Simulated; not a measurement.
# Ti8N8F: results and run times by method

The system is a supercell of composition Ti8N8F. A run at the r²SCAN level (17 atoms, 4×4×4 k mesh) finished in 18 s, on 4 threads of an Intel Xeon 6975P-C (Granite Rapids). Every run below took under a minute.

Cell: 17 atoms, edges of 6.006 Å, angles of 60°, 9.01 Å³ per atom. Single points with forces, run with an electronic-structure code. Settings: a 4×4×4 k mesh; no spin polarisation. Hardware for each run: 4 threads of an Intel Xeon 6975P-C (Granite Rapids).

| Method | Basis | Gap (eV) | Largest force (eV/Å) | Wall time |
| --- | --- | --- | --- | --- |
| LDA | PAW (an earlier set), 420 eV | none | 0.142 | 11 s |
| PBEsol | PAW (an earlier set), 420 eV | none | 0.050 | 8.9 s |
| r²SCAN | PAW (an earlier set), 500 eV | none | 0.203 | 18 s |

No ratio to LDA is drawn for r²SCAN, since the runs differ in settings.

The r²SCAN run was launched with `dft run input.yaml --threads 4 --pin off --max-ram 9420MiB --backend cpu --events-out ev --progress --plain --runs-dir out`.

Times are wall-clock times, each measured once on a host shared with other jobs, which makes it rough. The times of the program are those of a development build of December 2026. Results belong to these settings; their convergence is not shown here.
